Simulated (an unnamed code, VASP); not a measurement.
K3Al: results and run times by method

The system is a crystal of composition K3Al. A relaxation of cell and atoms at the r²SCAN level (8 atoms, 6×6×4 k mesh) needed 67 s in the unnamed code, on 2 threads of a virtual AMD Turin (Zen 5).

Starting cell: 8 atoms, space group P6_3/mmc, edges of 6.535, 6.535 and 5.310 Å, angles of 90°, 90° and 120°, 24.55 Å³ per atom. Relaxation of cell and atoms, computed with the unnamed code. Settings: plane waves to 500 eV with PAW; a 6×6×4 k mesh; no spin polarisation. r²SCAN took 67 s on 2 threads of a virtual AMD Turin (Zen 5). Result: relaxed volume 44.87 Å³/atom, no gap.

Starting cell: 8 atoms, space group P6_3/mmc, edges of 8.213, 8.213 and 6.934 Å, angles of 90°, 90° and 120°, 50.63 Å³ per atom. Relaxation of cell and atoms, run with VASP 6.6.1. Settings: plane waves to 600 eV with PAW (Al, K_sv); a 4×4×4 k mesh; no spin polarisation; PBE. Result: relaxed volume 48.24 Å³/atom, no gap.

The r²SCAN run was launched with:
    dft run input.yaml --threads 2 --pin off --max-ram 5120MiB --backend cpu --events-out ev --progress --plain --runs-dir out

Times are wall-clock times, each measured once on a shared host, where other jobs can slow it. The unnamed code was a development build of December 2026, and later builds may differ in speed. Results belong to these settings; their convergence is not shown here.
